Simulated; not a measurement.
# The cost of calculations on BGeH5

BGeH5 has 7 atoms, and is taken here with a charge of +1 and with spin multiplicity 2. A run at the MP2/def2-TZVPP level (149 basis functions) took 3.6 s, on 1 thread of an Arm Neoverse V2. Every run below took under ten seconds.

Neighbour distances: B–Ge 2.15 Å, Ge–H 1.52 to 1.71 Å, B–H 1.20 to 1.39 Å. Single points, run with an electronic-structure code. Settings: def2-TZVPP (149 functions); unrestricted. Hardware for each run: 1 thread of an Arm Neoverse V2.
- PBE: 3.9 s; energy −2104.10180 hartree
- HF: 2.2 s; energy −2102.60688 hartree
- B3LYP: 4.8 s; energy −2104.52875 hartree
- MP2 (10 frozen orbitals): 3.6 s; energy −2102.95169 hartree, correlation energy −0.34479 hartree

No ratio to PBE is drawn for B3LYP or MP2, because of searches for a lower state.

The MP2 run was launched with `dft run run.yaml --threads 1 --pin off --max-ram 3480MiB --events-out events.jsonl --progress --plain --runs-dir runs`.

Times are wall-clock times, each measured once on a shared host, where other jobs can slow it. The program was a development build of December 2026, and later builds may differ in speed. Unless noted, its times include a search for a lower state from other starts. Results belong to these settings; their convergence is not shown here.
